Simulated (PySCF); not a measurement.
# How long does ωB97X take for C6H11NO?

C6H11NO (SMILES CC1CCC(=O)N1C) has 19 atoms, and is taken here as neutral and with spin multiplicity 1. A run at the ωB97X-D3(BJ)/ma-def2-SVP level (199 basis functions) needed 36 s in PySCF, on 1 thread of an Intel Xeon Platinum 8259CL (Cascade Lake). Every run below took under five minutes.

Neighbour distances: C–O 1.21 Å, C–N 1.37 to 1.45 Å, C–C 1.52 to 1.54 Å, C–H 1.10 Å. Single points, computed with PySCF 2.14.0 (with in-house routines). Settings: ma-def2-SVP (199 functions); density fitting. Hardware for each run: 1 thread of an Intel Xeon Platinum 8259CL (Cascade Lake).

| Method | Energy (hartree) | HOMO–LUMO gap (eV) | Dipole (D) | Wall time |
| --- | --- | --- | --- | --- |
| TPSS-D3(BJ) | −365.09414 | 5.23 | 4.15 | 94 s |
| ωB97X-D3(BJ) | −365.17730 | 10.81 | 4.29 | 36 s |

No cost ratio is given, since the runs differ in settings.

Each time is the wall time of a single run on a host shared with other jobs, which makes it rough. Results belong to these settings; their convergence is not shown here.
